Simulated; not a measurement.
# How long does CCSDT(Q) take for TaCl?

TaCl has 2 atoms, and is taken here as neutral and with spin multiplicity 1. A run at the CCSDT(Q)/def2-SVP level (50 basis functions) took 27 s, on 1 thread of an Arm Neoverse V1.

Neighbour distances: Ta–Cl 2.21 Å. Single points, run with an electronic-structure code. Settings: core potential.

| Method | Basis | Energy (hartree) | Correlation energy (hartree) | Wall time | Hardware | Notes |
| --- | --- | --- | --- | --- | --- | --- |
| PBE | def2-SVP (50 functions) | −516.80455 | – | 42 s | 1 thread, Arm Neoverse V1 | unrestricted |
| r²SCAN | def2-SVP (50 functions) | −516.96692 | – | 2.6 min | 1 thread, Arm Neoverse V1 | unrestricted |
| HF | def2-SVP (50 functions) | −515.68810 | – | 9.0 s | 1 thread, Arm Neoverse V1 | unrestricted |
| B3LYP | def2-SVP (50 functions) | −517.00364 | – | 26 s | 1 thread, Arm Neoverse V1 | unrestricted |
| PBE0 | def2-SVP (50 functions) | −516.80071 | – | 24 s | 1 thread, Arm Neoverse V1 | unrestricted |
| ωB97M-V | def2-SVP (50 functions) | −516.85777 | – | 1.9 min | 1 thread, Arm Neoverse V1 | unrestricted |
| B2PLYP | def2-SVP (50 functions) | −516.62700 | – | 33 s | 1 thread, Arm Neoverse V1 | 9 frozen orbitals; unrestricted |
| RPA@PBE | def2-SVP (50 functions) | −516.03140 | −0.37532 | 51 s | 1 thread, Arm Neoverse V1 | 9 frozen orbitals; unrestricted |
| CCSD(T) | def2-SVP (50 functions) | −516.03673 | −0.38609 | 17 s | 1 thread, Arm Neoverse V1 | no frozen orbitals; also forces |
| CCSD(T) | def2-TZVPP (98 functions) | −516.16636 | −0.34514 | 9.5 s | 1 × NVIDIA H100 + 2 threads, AMD EPYC 7R13 (Zen 3) | 9 frozen orbitals |
| CCSDT(Q) | def2-SVP (50 functions) | −515.91039 | −0.25975 | 27 s | 1 thread, Arm Neoverse V1 | 9 frozen orbitals |

No ratio to PBE/def2-SVP is drawn for the higher levels, because of different hardware or settings or searches for a lower state. ⟨S²⟩ of the unrestricted determinant reaches 1.53, against 0.00 for a pure spin state.

The CCSDT(Q)/def2-SVP run was launched with `dft run in.yaml --threads 1 --pin off --events-out ev --progress --plain --max-ram 2393MiB`.

Each time is the wall time of a single run on a host shared with other jobs, which makes it rough. Other jobs may have used the GPU too. The program was a development build of December 2026, and later builds may differ in speed. Unless noted, its times include a search for a lower state from other starts. The results hold for the settings shown, and need not be converged.
